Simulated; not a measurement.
What PBE and CCSD(T) cost for Sn3Te2

Sn3Te2 has 5 atoms, and is taken here as neutral and with spin multiplicity 1. A run at the CCSD(T)/def2-SVP level (130 basis functions) needed 58 s, on 4 threads of an Arm Neoverse V1, building on an earlier run. Every run below took under a minute.

Neighbour distances: Te–Te 2.79 Å, Sn–Te 2.87 to 3.03 Å, Sn–Sn 2.87 to 3.32 Å. Single points, run with an electronic-structure code. Settings: no search from other starts; core potential; started from an earlier run. Each one ran with 4 threads of an Arm Neoverse V1.

Method     Basis                      Energy (hartree)  Correlation energy (hartree)  HOMO–LUMO gap (eV)  Dipole (D)  Wall time  Notes
BLYP-D4    def2-TZVP (250 functions)  −1178.92853       –                             0.75                –           6.0 s
PBE-D4     def2-TZVP (250 functions)  −1179.16250       –                             0.79                0.66        6.0 s      also forces
r²SCAN-D4  def2-TZVP (250 functions)  −1179.60142       –                             0.98                –           12 s
PBE0-D4    def2-TZVP (250 functions)  −1179.20517       –                             2.19                –           12 s
B2PLYP     def2-TZVP (250 functions)  −1178.17245       –                             –                   –           22 s       20 frozen orbitals
MP2        def2-TZVP (250 functions)  −1176.08996       −1.87888                      –                   –           18 s       20 frozen orbitals
CCSD(T)    def2-SVP (130 functions)   −1174.75720       −0.58554                      –                   –           58 s       20 frozen orbitals

No ratio to PBE-D4/def2-TZVP is drawn for the higher levels, since the runs differ in settings.

The CCSD(T)/def2-SVP run was launched with:
    dft run in.yaml --threads 4 --pin off --events-out ev --progress --plain --max-ram 4787MiB

Each time is the wall time of a single run on a shared host, where other jobs can slow it. The program was a development build of December 2026, and later builds may differ in speed. The results hold for the settings shown, and need not be converged.
